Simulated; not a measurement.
# Timings for GaPH4OCl2: HF and r²SCAN

GaPH4OCl2 has 9 atoms, and is taken here as neutral and with spin multiplicity 1. A geometry optimisation at the r²SCAN/def2-SVP level (120 basis functions) took 65 s, on 4 threads of an Arm Neoverse V2.

Neighbour distances at the start: Ga–Cl 2.15 Å, Ga–P 2.30 Å, P–H 1.43 Å, O–H 0.97 to 0.99 Å. No bond of normal length joins GaPH2Cl2 and H2O, which come within 2.63 Å. Geometry optimisation, computed with an electronic-structure code. Settings: def2-SVP (120 functions). r²SCAN took 65 s on 4 threads of an Arm Neoverse V2. Result: energy −3263.56464 hartree, dipole 4.06 D.

Neighbour distances at the start: Ga–Cl 2.15 to 2.16 Å, Ga–P 2.30 Å, P–H 1.41 Å, O–H 0.95 to 0.97 Å. No bond of normal length joins GaPH2Cl2 and H2O, which come within 2.63 Å. Geometry optimisation, run with an electronic-structure code. Settings: def2-SVP (120 functions). HF took 43 s on 2 threads of an Arm Neoverse V1. Result: energy −3259.63723 hartree, dipole 4.77 D.

The r²SCAN run was launched with `dft run input.yaml --threads 4 --pin off --max-ram 5120MiB --backend cpu --events-out ev --progress --plain --runs-dir out`.

Times are wall-clock times, each measured once on a shared host, where other jobs can slow it. The program was a development build of December 2026, and later builds may differ in speed. Unless noted, its times include a search for a lower state from other starts. Results belong to these settings; their convergence is not shown here.
